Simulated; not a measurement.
What PBE and PBE0 cost for C2H10BGa

C2H10BGa has 14 atoms, and is taken here as neutral and with spin multiplicity 3, which need not be its ground state. A run at the PBE0-D4/def2-TZVP level (201 basis functions) needed 11 s, on 2 threads of an AMD EPYC 7R13 (Zen 3).

Neighbour distances include: Ga–C 1.95 Å, Ga–B 2.22 Å, Ga–H 1.80 Å, C–H 1.10 Å. Single points, run with an electronic-structure code. Settings: def2-TZVP (201 functions); unrestricted; no search from other starts. Each one ran with 2 threads of an AMD EPYC 7R13 (Zen 3).

Method     Energy (hartree)  Wall time  Notes
PBE-D4     −2031.31137       6.0 s      started from an earlier run
r²SCAN-D4  −2031.68391       13 s       started from an earlier run
PBE0-D4    −2031.36452       11 s

No ratio to PBE-D4 is drawn for r²SCAN-D4 or PBE0-D4, because of different settings or a start from an earlier run.

The PBE0-D4 run was launched with:
    dft run in.yaml --threads 2 --pin off --events-out ev --progress --plain --max-ram 32768MiB --backend cpu

Each time is the wall time of a single run on a host shared with other jobs, which makes it rough. The times of the program are those of a development build of December 2026. The results hold for the settings shown, and need not be converged.
